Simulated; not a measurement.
CHAl: results and run times by method

CHAl has 3 atoms, and is taken here with a charge of +1 and with spin multiplicity 2. A run at the CCSDT(Q)/cc-pVTZ level (78 basis functions) finished in 3.5 min, on 1 thread of an Arm Neoverse V2. Every run below took under five minutes.

Neighbour distances: Al–C 1.85 Å, C–H 1.10 Å. Single points, run with an electronic-structure code.

Method    Basis                       Energy (hartree)  Correlation energy (hartree)  Wall time  Hardware                    Notes
BLYP      cc-pVTZ (78 functions)      −280.68995        –                             7.5 s      1 thread, Arm Neoverse V2   unrestricted
PBE       cc-pVTZ (78 functions)      −280.50240        –                             7.5 s      1 thread, Arm Neoverse V2   unrestricted
r²SCAN    cc-pVTZ (78 functions)      −280.64625        –                             10 s       1 thread, Arm Neoverse V2   unrestricted
HF        cc-pVTZ (78 functions)      −280.00840        –                             3.2 s      1 thread, Arm Neoverse V2   unrestricted
B3LYP     cc-pVTZ (78 functions)      −280.71594        –                             5.0 s      1 thread, Arm Neoverse V2   unrestricted
PBE0      cc-pVTZ (78 functions)      −280.53104        –                             4.4 s      1 thread, Arm Neoverse V2   unrestricted
ωB97M-V   cc-pVTZ (78 functions)      −280.66061        –                             20 s       1 thread, Arm Neoverse V2   unrestricted
B2PLYP    cc-pVTZ (78 functions)      −280.54261        –                             9.0 s      1 thread, Arm Neoverse V2   6 frozen orbitals; unrestricted
RPA@PBE   cc-pVTZ (78 functions)      −280.27919        −0.29603                      8.5 s      1 thread, Arm Neoverse V2   6 frozen orbitals; unrestricted
CCSD(T)   cc-pVTZ (78 functions)      −280.16773        −0.15932                      19 s       1 thread, Arm Neoverse V2   6 frozen orbitals; unrestricted
CCSD(T)   def2-QZVPP (157 functions)  −280.18172        −0.16729                      67 s       4 threads, Arm Neoverse V1  6 frozen orbitals; unrestricted
CCSDT(Q)  cc-pVTZ (78 functions)      −280.16977        −0.16136                      3.5 min    1 thread, Arm Neoverse V2   6 frozen orbitals; unrestricted
CCSDTQ    6-31G (24 functions)        −280.03223        −0.08348                      50 s       1 thread, Arm Neoverse V1   6 frozen orbitals; unrestricted
full CI   6-31G (24 functions)        −280.03227        –                             16 s       1 thread, Arm Neoverse V1   6 frozen orbitals; restricted open-shell

No ratio to PBE/cc-pVTZ is drawn for the higher levels, because of different hardware or settings or searches for a lower state. ⟨S²⟩ of the unrestricted determinant reaches 1.70, against 0.75 for a pure spin state. CCSDT(Q)/cc-pVTZ lies 2.04 millihartree below CCSD(T)/cc-pVTZ. The T1 diagnostic reaches 0.097, so coupled cluster is less dependable here than usual.

The CCSDT(Q)/cc-pVTZ run was launched with:
    dft run in.yaml --threads 1 --pin off --events-out ev --progress --plain --max-ram 2393MiB

Each time is the wall time of a single run on a host shared with other jobs, which makes it rough. The times of the program are those of a development build of December 2026. Unless noted, its times include a search for a lower state from other starts. Results belong to these settings; their convergence is not shown here.
